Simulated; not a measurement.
# GeSi3H10O: results and run times by method

GeSi3H10O (SMILES O[SiH2][SiH2][SiH2][GeH3]) has 15 atoms, and is taken here as neutral and with spin multiplicity 1. A run at the CCSD(T)/def2-SVP level (150 basis functions) took 81 s, on 2 threads of an Arm Neoverse N1. Every run below took under five minutes.

Neighbour distances include: Ge–Si 2.39 Å, Si–Si 2.34 to 2.35 Å, Si–O 1.68 Å, Ge–H 1.53 to 1.54 Å. Single points, computed with an electronic-structure code. Each one ran with 2 threads of an Arm Neoverse N1.

| Method | Basis | Energy (hartree) | Correlation energy (hartree) | Wall time | Notes |
| --- | --- | --- | --- | --- | --- |
| MP2 | def2-TZVPP (345 functions) | −3023.84032 | −0.88569 | 33 s | 25 frozen orbitals |
| CCSD(T) | def2-SVP (150 functions) | −3023.10485 | −0.82182 | 81 s | 25 frozen orbitals |

No ratio is drawn from the two times, since the runs differ in settings.

Another geometry was used too. Neighbour distances include: Ge–Si 2.34 Å, Si–Si 2.31 to 2.33 Å, Si–O 1.65 Å, Ge–H 1.50 to 1.52 Å. Single point, computed with an electronic-structure code. Settings: def2-SVP (150 functions); no search from other starts. r²SCAN-D4 took 7.5 s on 2 threads of an Arm Neoverse N1. Result: energy −3026.01857 hartree, HOMO–LUMO gap 5.84 eV.

The CCSD(T)/def2-SVP run was launched with `dft run input.yaml --threads 2 --pin off --max-ram 5220MiB --events-out events.jsonl --progress --plain --runs-dir runs`.

Times are wall-clock times, each measured once on a shared host, where other jobs can slow it. The program was a development build of December 2026, and later builds may differ in speed. Unless noted, its times include a search for a lower state from other starts. The results hold for the settings shown, and need not be converged.
